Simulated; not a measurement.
Timings for CH4AlNO: PBE, CCSD(T) and more

CH4AlNO has 8 atoms, and is taken here as neutral and with spin multiplicity 1. A run at the CCSD(T)/def2-TZVPP level (191 basis functions) took 12 s, on 8 threads of a virtual AMD Turin. Every run below took under a minute.

Neighbour distances include: Al–O 1.67 Å, Al–N 1.62 Å, C–N 1.41 Å, O–H 0.95 Å. The geometry need not be a minimum. Single points, run with an electronic-structure code. Each run used 8 threads of a virtual AMD Turin.

Method     Basis                       Energy (hartree)  Correlation energy (hartree)  HOMO–LUMO gap (eV)  Wall time  Notes
BLYP-D4    def2-TZVPP (191 functions)  −412.96831        –                             –                   1.0 s
PBE-D4     def2-TZVPP (191 functions)  −412.66390        –                             –                   1.1 s
B97M-V     def2-TZVPP (191 functions)  −412.89918        –                             –                   2.6 s
r²SCAN-D4  def2-TZVPP (191 functions)  −412.87580        –                             –                   1.7 s
B3LYP-D4   def2-TZVPP (191 functions)  −413.02880        –                             –                   1.4 s
PBE0-D4    def2-TZVPP (191 functions)  −412.68630        –                             3.87                1.4 s
ωB97M-V    def2-TZVPP (191 functions)  −412.91398        –                             –                   2.8 s
B2PLYP     def2-TZVPP (191 functions)  −412.75570        –                             –                   2.5 s      8 frozen orbitals
MP2        def2-QZVPP (361 functions)  −412.26064        −0.75276                      –                   5.5 s      8 frozen orbitals
RPA@PBE    def2-TZVPP (191 functions)  −412.55291        −1.10758                      –                   3.2 s      8 frozen orbitals
CCSD(T)    def2-TZVPP (191 functions)  −412.23768        −0.74523                      –                   12 s       8 frozen orbitals

On like hardware and at like settings, B2PLYP/def2-TZVPP took about 2.4 times as long as PBE-D4/def2-TZVPP, RPA@PBE/def2-TZVPP about 3.0 times and CCSD(T)/def2-TZVPP about 11 times. No ratio to PBE-D4/def2-TZVPP is drawn for MP2/def2-QZVPP, since the runs differ in settings.

The CCSD(T)/def2-TZVPP run was launched with:
    dft run in.yaml --threads 8 --pin off --events-out ev --progress --plain --max-ram 19148MiB

Times are wall-clock times, each measured once on a host shared with other jobs, which makes it rough. The times of the program are those of a development build of December 2026. Unless noted, its times include a search for a lower state from other starts. Results belong to these settings; their convergence is not shown here.
